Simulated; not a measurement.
# What PBE and CCSD(T) cost for CH6FNSi

CH6FNSi has 10 atoms, and is taken here as neutral and with spin multiplicity 1. A run at the CCSD(T)/def2-TZVPP level (219 basis functions) needed 70 s, on 4 threads of an Arm Neoverse V1. Every run below took under five minutes.

Neighbour distances include: Si–N 1.61 Å, Si–C 1.84 Å, Si–H 1.49 Å, F–H 0.99 Å. No bond of normal length joins CH5NSi and HF, which come within 1.66 Å. The geometry comes from a search for a transition state. Single points, computed with an electronic-structure code. Hardware for each run: 4 threads of an Arm Neoverse V1.

| Method | Basis | Energy (hartree) | Correlation energy (hartree) | HOMO–LUMO gap (eV) | Wall time | Notes |
| --- | --- | --- | --- | --- | --- | --- |
| LDA | def2-TZVPP (219 functions) | −483.25238 | – | – | 0.95 s |  |
| PBE-D4 | def2-TZVPP (219 functions) | −485.52942 | – | – | 1.6 s |  |
| B97M-V | def2-TZVPP (219 functions) | −485.76869 | – | – | 6.0 s |  |
| r²SCAN-D4 | def2-TZVPP (219 functions) | −485.76848 | – | – | 3.0 s |  |
| HF | STO-3G (30 functions) | −478.14385 | – | – | 0.10 s |  |
| B3LYP-D4 | def2-TZVPP (219 functions) | −485.92956 | – | – | 2.1 s |  |
| PBE0-D4 | def2-TZVPP (219 functions) | −485.56128 | – | 6.34 | 2.9 s |  |
| ωB97M-V | def2-TZVPP (219 functions) | −485.79417 | – | – | 6.5 s |  |
| B2PLYP | def2-TZVPP (219 functions) | −485.63478 | – | – | 4.3 s | 8 frozen orbitals |
| MP2 | def2-QZVPP (421 functions) | −485.11978 | −0.85090 | – | 21 s | 8 frozen orbitals |
| RPA@PBE | def2-TZVPP (219 functions) | −485.47231 | −1.27462 | – | 4.5 s | 8 frozen orbitals |
| CCSD(T) | def2-TZVPP (219 functions) | −485.09836 | −0.84806 | – | 70 s | 8 frozen orbitals |

On like hardware and at like settings, B2PLYP/def2-TZVPP took about 2.7 times as long as PBE-D4/def2-TZVPP, RPA@PBE/def2-TZVPP about 2.8 times and CCSD(T)/def2-TZVPP about 43 times. No ratio to PBE-D4/def2-TZVPP is drawn for B3LYP-D4/def2-TZVPP, PBE0-D4/def2-TZVPP or MP2/def2-QZVPP, because of different settings or possibly different loads on the hosts.

The CCSD(T)/def2-TZVPP run was launched with `dft run in.yaml --threads 4 --pin off --events-out ev --progress --plain --max-ram 9574MiB`.

Times are wall-clock times, each measured once on a shared host, where other jobs can slow it. The times of the program are those of a development build of December 2026. Unless noted, its times include a search for a lower state from other starts. The results hold for the settings shown, and need not be converged.
